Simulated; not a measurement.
What PBE and CCSDT(Q) cost for BGeN

BGeN has 3 atoms, and is taken here with a charge of +1 and with spin multiplicity 4, which need not be its ground state. A run at the CCSDT(Q)/cc-pVTZ level (103 basis functions) took 24 s, on one NVIDIA H100 GPU and 2 threads of an AMD EPYC 7R13 (Zen 3).

Neighbour distances: Ge–N 1.80 Å, B–N 1.27 Å. Single points, computed with an electronic-structure code. Settings: unrestricted.

Method    Basis                    Energy (hartree)  Correlation energy (hartree)  Wall time  Hardware                                            Notes
PBE       cc-pVTZ (103 functions)  −2155.74865       –                             8.0 s      1 × NVIDIA H100 + 2 threads, AMD EPYC 7R13 (Zen 3)
r²SCAN    cc-pVTZ (103 functions)  −2156.11034       –                             20 s       1 × NVIDIA H100 + 2 threads, AMD EPYC 7R13 (Zen 3)
HF        cc-pVTZ (103 functions)  −2154.15220       –                             13 s       1 thread, AMD EPYC 7R13 (Zen 3)
HSE06     cc-pVTZ (103 functions)  −2155.79719       –                             6.5 s      1 × NVIDIA H100 + 2 threads, AMD EPYC 7R13 (Zen 3)
PBE0      cc-pVTZ (103 functions)  −2155.80034       –                             11 s       1 × NVIDIA H100 + 2 threads, AMD EPYC 7R13 (Zen 3)
ωB97M-V   cc-pVTZ (103 functions)  −2156.02304       –                             3.9 s      1 × NVIDIA H100 + 2 threads, AMD EPYC 7R13 (Zen 3)
B2PLYP    cc-pVTZ (103 functions)  −2155.68576       –                             4.0 s      1 × NVIDIA H100 + 2 threads, AMD EPYC 7R13 (Zen 3)  16 frozen orbitals
MP2       cc-pVDZ (55 functions)   −2154.29932       −0.25295                      1.2 s      1 thread, Arm Neoverse N1                           11 frozen orbitals; no search from other starts
RPA@PBE   cc-pVTZ (103 functions)  −2154.61558       −0.52980                      6.0 s      1 × NVIDIA H100 + 2 threads, AMD EPYC 7R13 (Zen 3)  16 frozen orbitals
CCSD(T)   cc-pVTZ (103 functions)  −2154.45942       −0.31659                      9.0 s      1 × NVIDIA H100 + 2 threads, AMD EPYC 7R13 (Zen 3)  16 frozen orbitals
CCSDT     cc-pVDZ (55 functions)   −2154.31055       −0.26418                      64 s       1 thread, Arm Neoverse N1                           16 frozen orbitals
CCSDT(Q)  cc-pVTZ (103 functions)  −2154.46172       −0.31888                      24 s       1 × NVIDIA H100 + 2 threads, AMD EPYC 7R13 (Zen 3)  16 frozen orbitals

No ratio to PBE/cc-pVTZ is drawn for the higher levels, because of different hardware or settings or searches for a lower state. Some correlated runs don't start from the lowest Hartree–Fock determinant. CCSDT(Q)/cc-pVTZ lies 2.30 millihartree below CCSD(T)/cc-pVTZ.

The CCSDT(Q)/cc-pVTZ run was launched with:
    dft run in.yaml --threads 2 --pin off --events-out ev --progress --plain --max-ram 15360MiB --backend cuda --devices 0, --max-vram 18GiB

Times are wall-clock times, each measured once on a shared host, where other jobs can slow it. Other jobs may have used the GPU too. The program was a development build of December 2026, and later builds may differ in speed. Unless noted, its times include a search for a lower state from other starts. The results hold for the settings shown, and need not be converged.
